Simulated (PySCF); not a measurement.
# The cost of calculations on C5H11NSi

C5H11NSi (SMILES CC#CCN(C)[SiH3]) has 18 atoms, and is taken here as neutral and with spin multiplicity 1. An NMR calculation at the PBE0/pcSseg-1 level (181 basis functions) finished in 20 s in PySCF, on 1 thread of an Arm Neoverse V2. Every run below took under a minute.

Neighbour distances include: Si–N 1.74 Å, C–N 1.44 to 1.45 Å, C–C 1.21 to 1.47 Å, Si–H 1.49 to 1.50 Å. NMR calculations, run with PySCF 2.14.0 (with in-house routines). Settings: pcSseg-1 (181 functions); density fitting. Each run used 1 thread of an Arm Neoverse V2.

| Method | Mean C shielding (ppm) | Mean H shielding (ppm) | HOMO–LUMO gap (eV) | Wall time | Notes |
| --- | --- | --- | --- | --- | --- |
| KT3 | 134.3 | 28.18 | 5.07 | 29 s |  |
| PBE0 | 133.5 | 28.18 | 7.14 | 20 s | also field gradients |

No ratio is drawn from the two times, since the runs differ in settings.

Each time is the wall time of a single run on a host shared with other jobs, which makes it rough. Results belong to these settings; their convergence is not shown here.
